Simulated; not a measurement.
Li7O4 at 9 levels of theory: results, times and hardware

Li7O4 has 11 atoms, and is taken here as neutral and with spin multiplicity 2. A run at the CCSD(T)/def2-SVP level (119 basis functions) finished in 38 s, on 4 threads of an Intel Xeon 6975P-C (Granite Rapids), building on an earlier run. Every run below took under a minute.

Neighbour distances: Li–O 1.63 to 2.25 Å, Li–Li 2.25 to 3.19 Å. Single points, run with an electronic-structure code. Settings: unrestricted; no search from other starts. Hardware for each run: 4 threads of an Intel Xeon 6975P-C (Granite Rapids).

Method     Basis                      Energy (hartree)  Correlation energy (hartree)  Dipole (D)  Wall time  Notes
BLYP-D4    def2-TZVP (222 functions)  −354.01236        –                             –           2.6 s      started from an earlier run
PBE-D4     def2-TZVP (222 functions)  −353.55546        –                             2.83        2.4 s      started from an earlier run; also forces
r²SCAN-D4  def2-TZVP (222 functions)  −353.83703        –                             –           3.9 s      started from an earlier run
HF         STO-3G (55 functions)      −347.29969        –                             –           0.60 s
PBE0-D4    def2-TZVP (222 functions)  −353.54644        –                             –           3.6 s      started from an earlier run
ωB97X-V    def2-TZVP (222 functions)  −353.85692        –                             –           9.0 s      started from an earlier run
B2PLYP     def2-TZVP (222 functions)  −353.79615        –                             –           5.5 s      4 frozen orbitals; started from an earlier run
MP2        def2-TZVP (222 functions)  −353.28648        −1.27470                      –           3.8 s      4 frozen orbitals; started from an earlier run
CCSD(T)    def2-SVP (119 functions)   −352.50620        −0.88406                      –           38 s       4 frozen orbitals; started from an earlier run

No ratio to PBE-D4/def2-TZVP is drawn for the higher levels, since the runs differ in settings. The T1 diagnostic reaches 0.046, so coupled cluster is less dependable here than usual.

The CCSD(T)/def2-SVP run was launched with:
    dft run in.yaml --threads 4 --pin off --events-out ev --progress --plain --max-ram 4787MiB

Times are wall-clock times, each measured once on a shared host, where other jobs can slow it. The times of the program are those of a development build of December 2026. Results belong to these settings; their convergence is not shown here.
